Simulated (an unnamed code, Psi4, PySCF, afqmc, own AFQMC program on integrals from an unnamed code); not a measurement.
# N2H: results and run times by method

N2H has 3 atoms, and is taken here as neutral and with spin multiplicity 2. A run at the CCSD(T)/def2-QZVPPD level (159 basis functions) needed 11 s in the unnamed code, on one NVIDIA H100 GPU and 1 thread of an AMD EPYC 7R13 (Zen 3).

Neighbour distances: N–N 1.16 Å, N–H 1.06 Å. The geometry need not be a minimum. Single points, run with the unnamed code.

| Method | Basis | Energy (hartree) | Correlation energy (hartree) | Wall time | Hardware | Notes |
| --- | --- | --- | --- | --- | --- | --- |
| BLYP | cc-pVDZ (33 functions) | −110.01812 | – | 0.54 s | 1 thread, Arm Neoverse V1 | unrestricted |
| PBE | cc-pVDZ (33 functions) | −109.91701 | – | 0.54 s | 1 thread, Arm Neoverse V1 | unrestricted |
| r²SCAN | cc-pVDZ (33 functions) | −109.98131 | – | 1.2 s | 1 thread, Arm Neoverse V1 | unrestricted |
| HF | cc-pVDZ (33 functions) | −109.43763 | – | 0.15 s | 1 thread, Arm Neoverse V1 | unrestricted |
| B3LYP | cc-pVDZ (33 functions) | −110.03893 | – | 0.63 s | 1 thread, Arm Neoverse V1 | unrestricted |
| HSE06 | cc-pVDZ (33 functions) | −109.90979 | – | 0.69 s | 1 thread, Arm Neoverse V1 | unrestricted |
| PBE0 | cc-pVDZ (33 functions) | −109.91491 | – | 0.57 s | 1 thread, Arm Neoverse V1 | unrestricted |
| B2PLYP | cc-pVDZ (33 functions) | −109.93792 | – | 0.69 s | 1 thread, Arm Neoverse V1 | 2 frozen orbitals; unrestricted |
| MP2 | cc-pVDZ (33 functions) | −109.72565 | −0.28802 | 0.15 s | 1 thread, Arm Neoverse V1 | 2 frozen orbitals; unrestricted |
| RPA@PBE | cc-pVDZ (33 functions) | −109.88823 | −0.47154 | 0.66 s | 1 thread, Arm Neoverse V1 | 2 frozen orbitals; unrestricted |
| SC-NEVPT2(3,3) | cc-pVDZ (33 functions) | −109.73419 | – | 0.24 s | 1 thread, Arm Neoverse V1 | frozen core; restricted open-shell |
| CCSD(T) | cc-pVDZ (33 functions) | −109.76140 | −0.32377 | 1.1 s | 1 thread, Arm Neoverse V1 | 2 frozen orbitals; unrestricted |
| CCSD(T) | def2-QZVPPD (159 functions) | −109.89875 | −0.42102 | 11 s | 1 × NVIDIA H100 + 1 thread, AMD EPYC 7R13 (Zen 3) | 2 frozen orbitals; unrestricted |
| CCSDT | cc-pVDZ (33 functions) | −109.76220 | −0.32457 | 52 s | 1 thread, Arm Neoverse V1 | 2 frozen orbitals; unrestricted; also forces |
| CCSDT(Q) | cc-pVDZ (33 functions) | −109.76342 | −0.32579 | 14 s | 1 thread, Arm Neoverse V1 | 2 frozen orbitals; unrestricted |

No ratio to PBE/cc-pVDZ is drawn for the higher levels, because of different hardware or settings or searches for a lower state. Some correlated runs don't start from the lowest Hartree–Fock determinant. CCSDT(Q)/cc-pVDZ lies 2.02 millihartree below CCSD(T)/cc-pVDZ.

The geometry is the same as above. Single points, run with afqmc (an in-house AFQMC program). Settings: unrestricted; 11 correlated electrons; integrals made beforehand.

| Method | Basis | Energy (hartree) | Hardware | Notes |
| --- | --- | --- | --- | --- |
| AFQMC/HF | cc-pVDZ (33 functions) | −109.76718 | 1 thread, AMD EPYC 7R43 (Zen 3) | phaseless, with the HF trial state; statistical error 3.04 millihartree |
| AFQMC/HF | aug-cc-pVDZ (55 functions) | −109.78639 | 1 × NVIDIA H100 + 2 threads, AMD EPYC 7R13 (Zen 3) | phaseless, with the HF trial state; statistical error 0.97 millihartree |

Neighbour distances: N–N 1.16 Å, N–H 1.06 Å. Single points, run with Psi4 1.11. Settings: def2-TZVPPD (91 functions); unrestricted.

| Method | Energy (hartree) | Correlation energy (hartree) | Dipole (D) | Hardware | Notes |
| --- | --- | --- | --- | --- | --- |
| PBE | −109.95823 | – | 1.80 | 1 thread, AMD EPYC 7R43 (Zen 3) | also forces |
| r²SCAN | −110.01969 | – | 1.83 | 1 thread, AMD EPYC 7R43 (Zen 3) | also forces |
| HF | −109.47327 | – | 1.91 | 1 thread, AMD EPYC 9R45 (Zen 5) |  |
| B3LYP | −110.08118 | – | 1.87 | 1 thread, AMD EPYC 7R43 (Zen 3) |  |
| B2PLYP | −109.99934 | – | – | 1 thread, AMD EPYC 9R45 (Zen 5) | 2 frozen orbitals; density fitting for correlation |
| MP2 | −109.83271 | −0.35943 | – | 1 thread, AMD EPYC 9R45 (Zen 5) | 2 frozen orbitals |
| MP3 | −109.84233 | −0.36905 | – | 1 thread, AMD EPYC 7R43 (Zen 3) | 2 frozen orbitals |
| CCSD | −109.85363 | −0.38036 | – | 1 thread, AMD EPYC 9R45 (Zen 5) | 2 frozen orbitals |

MP2 gives 94 % of the correlation energy of CCSD. The T1 diagnostic reaches 0.056, so coupled cluster is less dependable here than usual.

Another geometry was used too. Neighbour distances: N–N 1.09 Å, N–H 1.04 Å. Single points, computed with PySCF 2.14.0 (with in-house routines). Settings: unrestricted.

| Method | Basis | Energy (hartree) | Correlation energy (hartree) | Dipole (D) | Hardware | Notes |
| --- | --- | --- | --- | --- | --- | --- |
| PBE-D3(BJ) | ma-def2-TZVP (76 functions) | −109.89877 | – | 3.10 | 1 thread, Arm Neoverse V2 | density fitting |
| r²SCAN-D3(BJ) | ma-def2-TZVP (76 functions) | −109.95860 | – | 3.16 | 1 thread, Arm Neoverse V2 | density fitting |
| HF | aug-cc-pVTZ (115 functions) | −109.41000 | – | 3.03 | 1 thread, AMD EPYC 9R45 (Zen 5) | density fitting |
| HSE06 | ma-def2-TZVP (76 functions) | −109.90510 | – | 3.16 | 1 thread, Arm Neoverse V2 | density fitting |
| MP2 | aug-cc-pVTZ (115 functions) | −109.78519 | −0.37515 | – | 1 thread, AMD EPYC 9R45 (Zen 5) | 2 frozen orbitals |
| CCSD(T) | aug-cc-pVTZ (115 functions) | −109.81223 | −0.40219 | – | 1 thread, AMD EPYC 9R45 (Zen 5) | 2 frozen orbitals |

No ratio to PBE-D3(BJ)/ma-def2-TZVP is drawn for the higher levels, because of different hardware or settings or a very short run. MP2/aug-cc-pVTZ gives 93 % of the correlation energy of CCSD(T)/aug-cc-pVTZ.

The CCSD(T)/def2-QZVPPD run was launched with `dft run in.yaml --threads 1 --pin off --events-out ev --progress --plain --max-ram 24576MiB --backend cuda --devices 0, --max-vram 18GiB`.

Times are wall-clock times, each measured once on a host shared with other jobs, which makes it rough. Other jobs may have used the GPU too. The times of the unnamed code are those of a development build of December 2026. Unless noted, its times include a search for a lower state from other starts. The results hold for the settings shown, and need not be converged.
